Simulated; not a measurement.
# C2H6OSi at 11 levels of theory: results, times and hardware

C2H6OSi (SMILES C#C.O[SiH3]) has 10 atoms, and is taken here as neutral and with spin multiplicity 1. A run at the CCSD(T)/def2-TZVPPD level (264 basis functions) took 1.8 min, on 4 threads of an Arm Neoverse V2. Every run below took under five minutes.

Neighbour distances include: Si–O 1.65 Å, C–C 1.20 Å, Si–H 1.48 to 1.49 Å, O–H 0.96 Å. No bond of normal length joins C2H2 and SiH4O, which come within 2.18 Å. Single points, run with an electronic-structure code. Each one ran with 4 threads of an Arm Neoverse V2.

| Method | Basis | Energy (hartree) | Correlation energy (hartree) | HOMO–LUMO gap (eV) | Wall time | Notes |
| --- | --- | --- | --- | --- | --- | --- |
| BLYP-D4 | def2-TZVPPD (264 functions) | −444.52437 | – | – | 2.1 s |  |
| PBE-D4 | def2-TZVPPD (264 functions) | −444.21803 | – | – | 1.8 s |  |
| B97M-V | def2-TZVPPD (264 functions) | −444.46356 | – | – | 7.0 s |  |
| r²SCAN-D4 | def2-TZVPPD (264 functions) | −444.44396 | – | – | 3.5 s |  |
| HF | STO-3G (30 functions) | −437.62136 | – | – | 0.10 s |  |
| HSE06-D4 | def2-TZVPPD (264 functions) | −444.23977 | – | – | 2.4 s |  |
| PBE0-D4 | def2-TZVPPD (264 functions) | −444.25515 | – | 7.54 | 2.4 s |  |
| ωB97M-V | def2-TZVPPD (264 functions) | −444.47324 | – | – | 7.5 s |  |
| B2PLYP | def2-TZVPPD (264 functions) | −444.32608 | – | – | 5.5 s | 8 frozen orbitals |
| MP2 | def2-QZVPPD (466 functions) | −443.81811 | −0.73626 | – | 17 s | 8 frozen orbitals |
| CCSD(T) | def2-TZVPPD (264 functions) | −443.82062 | −0.75479 | – | 1.8 min | 8 frozen orbitals |

On like hardware and at like settings, ωB97M-V/def2-TZVPPD took about 4.2 times as long as PBE-D4/def2-TZVPPD, B2PLYP/def2-TZVPPD about 3.1 times and CCSD(T)/def2-TZVPPD about 60 times. No ratio to PBE-D4/def2-TZVPPD is drawn for MP2/def2-QZVPPD, since the runs differ in settings.

The CCSD(T)/def2-TZVPPD run was launched with `dft run in.yaml --threads 4 --pin off --events-out ev --progress --plain --max-ram 9574MiB`.

Times are wall-clock times, each measured once on a shared host, where other jobs can slow it. The program was a development build of December 2026, and later builds may differ in speed. Unless noted, its times include a search for a lower state from other starts. Results belong to these settings; their convergence is not shown here.
